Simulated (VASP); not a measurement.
# CoPtO3: results and run times by method

The system is a periodic cell of composition CoPtO3. A run at the r²SCAN level (5 atoms, 5×5×5 k mesh) finished in 12 min in VASP, with 1 MPI rank on an Intel Xeon.

Cell: 5 atoms, space group P1, edges of 3.595, 3.455 and 3.442 Å, angles of 87.2°, 91.1° and 89.1°, 8.54 Å³ per atom. Single points with forces, stress and populations, run with VASP 6.6.1. Settings: a 5×5×5 k mesh; spin-polarised. Hardware for each run: 1 MPI rank on an Intel Xeon.

| Method | Basis | Gap (eV) | Pressure (GPa) | Largest force (eV/Å) | Net moment (μB) | Wall time | Notes |
| --- | --- | --- | --- | --- | --- | --- | --- |
| PBEsol | PAW (Co, O, Pt), 600 eV | none | 46.6 | 5.335 | 0.23 | 3.2 min |  |
| r²SCAN | PAW (Co, O, Pt), 660 eV | none | 52.2 | 5.621 | 0.00 | 12 min | also fields on a grid |

No ratio is drawn from the two times, since the runs differ in settings. The forces show that the atoms are well away from equilibrium. The time of r²SCAN includes a first step with PBE, which took 3.6 min.

Each step of the r²SCAN run was launched with `mpirun -np 1 vasp_std > vasp.out`.

Times are wall-clock times, each measured once on a host shared with other jobs, which makes it rough. Results belong to these settings; their convergence is not shown here.
